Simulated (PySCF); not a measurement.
# The cost of calculations on C4H6NO3S

C4H6NO3S (SMILES CC(CC#N)S(=O)(=O)[O-]) has 15 atoms, and is taken here with a charge of −1 and with spin multiplicity 1. A TDDFT calculation at the PBE0/def2-SVPD level (244 basis functions) needed 57 s in PySCF, on 1 thread of an Arm Neoverse V1. Every run below took under a minute.

Neighbour distances include: S–O 1.46 Å, C–S 1.85 Å, C–N 1.15 Å, C–C 1.43 to 1.52 Å. TDDFT calculations with polarisability, computed with PySCF 2.14.0 (with in-house routines). Settings: density fitting. Each one ran with 1 thread of an Arm Neoverse V1.

| Method | Basis | Lowest singlet excitation (eV) | HOMO–LUMO gap (eV) | Wall time | Notes |
| --- | --- | --- | --- | --- | --- |
| PBE0 | def2-SVPD (244 functions) | 5.76 | 6.69 | 57 s | 6 singlets and 2 triplets; also fields on a grid |
| WP04 | 6-31G* (142 functions) | 5.24 | 5.65 | 20 s | 3 singlets and 5 triplets |

No ratio is drawn from the two times, since the runs differ in settings.

Times are wall-clock times, each measured once on a shared host, where other jobs can slow it. The results hold for the settings shown, and need not be converged.
